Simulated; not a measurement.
# The cost of calculations on C2H5ClFGa

C2H5ClFGa (SMILES F[CH2][GaH-]1[CH2][Cl+]1) has 10 atoms, and is taken here as neutral and with spin multiplicity 1. A run at the r²SCAN-D4/def2-SVP level (117 basis functions) finished in 6.9 s, on 2 threads of an Intel Xeon at 2.5 GHz (Skylake/Cascade Lake).

Neighbour distances include: Ga–Cl 2.38 Å, Ga–C 2.03 to 2.04 Å, C–Cl 1.84 Å, C–F 1.42 Å. Single points, computed with an electronic-structure code. Hardware for each run: 2 threads of an Intel Xeon at 2.5 GHz (Skylake/Cascade Lake).
- r²SCAN-D4 (def2-SVP, 117 functions; no search from other starts): 6.9 s; energy −2563.41538 hartree, HOMO–LUMO gap 5.54 eV
- HF (STO-3G, 47 functions): 2.2 s; energy −2531.18026 hartree

No cost ratio is given, since the runs differ in settings.

The r²SCAN-D4/def2-SVP run was launched with `dft run input.yaml --threads 2 --pin off --max-ram 5220MiB --events-out events.jsonl --progress --plain --runs-dir runs`.

Times are wall-clock times, each measured once on a shared host, where other jobs can slow it. The times of the program are those of a development build of December 2026. Unless noted, its times include a search for a lower state from other starts. The results hold for the settings shown, and need not be converged.
